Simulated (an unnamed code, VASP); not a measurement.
# Timings for TlAlO2: PBEsol and r²SCAN

The system is a crystal of composition TlAlO2. A relaxation of cell and atoms at the r²SCAN+rVV10 level (8 atoms, 6×6×6 k mesh) took 55 min in VASP, with 1 MPI rank on an Intel Xeon (Emerald Rapids).

Starting cell: 8 atoms, space group I-42d, edges of 5.544 Å, angles of 120.3°, 120.3° and 89.5°, 15.00 Å³ per atom. Relaxation of cell and atoms, computed with VASP 6.6.1. Settings: plane waves to 660 eV with PAW (Al, O, Tl_d); a 6×6×6 k mesh; no spin polarisation. r²SCAN+rVV10 took 55 min with 1 MPI rank on an Intel Xeon (Emerald Rapids). Result: relaxed volume 14.95 Å³/atom, gap 3.05 eV.

The time of r²SCAN+rVV10 includes a first relaxation with PBE, which took 7.2 min.

Starting cell: 8 atoms, space group P1, edges of 5.558, 5.585 and 5.564 Å, angles of 120.4°, 119.8° and 89.6°, 15.28 Å³ per atom. Relaxation of cell and atoms, computed with the unnamed code. Settings: plane waves to 420 eV with PAW; a 4×4×4 k mesh; no spin polarisation; PBEsol. Result: relaxed volume 14.66 Å³/atom, gap 2.74 eV.

Each step of the r²SCAN+rVV10 run was launched with `mpirun -np 1 vasp_std > vasp.out`.

Each time is the wall time of a single run on a host shared with other jobs, which makes it rough. The unnamed code was a development build of December 2026. Gaps are read on the k mesh, which can miss the band edges. Results belong to these settings; their convergence is not shown here.
